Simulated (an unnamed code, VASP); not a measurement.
# K8Ta5Nb3O24: PBEsol and r²SCAN

The system is a periodic cell of composition K8Ta5Nb3O24. A run at the r²SCAN level (40 atoms, 1×1×1 shifted k mesh) finished in 3.2 s in the unnamed code, on one NVIDIA GB300 GPU and 8 threads of an Arm Neoverse V2.

Cell: 40 atoms, space group Cm, edges of 7.982 Å, angles of 90°, 12.72 Å³ per atom. Single point with forces, populations and analysis of states, computed with the unnamed code. Settings: plane waves to 500 eV with PAW; a 1×1×1 shifted k mesh; no spin polarisation; symmetry off. r²SCAN took 3.2 s on one NVIDIA GB300 GPU and 8 threads of an Arm Neoverse V2. Result: gap 3.41 eV, largest force 0.109 eV/Å.

The cell is the same as above. Single point with forces, stress and fields on a grid, computed with VASP 6.6.1. Settings: plane waves to 520 eV with PAW (K_sv, Nb_sv, O, Ta_pv); a 1×1×1 shifted k mesh; no spin polarisation; symmetry off. PBEsol result: gap 2.84 eV, pressure 0.5 GPa, largest force 0.226 eV/Å.

The r²SCAN run was launched with `dft run in.yaml --threads 8 --pin off --max-ram 118750MiB --runs-dir r --events-out ev --progress --plain --backend cuda --devices 0,`.

Times are wall-clock times, each measured once on a host shared with other jobs, which makes it rough. Other jobs may have used the GPU too. The unnamed code was a development build of December 2026, and later builds may differ in speed. Gaps are read on the k mesh, which can miss the band edges. The 1×1×1 mesh is coarse, and a denser one would cost more. Results belong to these settings; their convergence is not shown here.
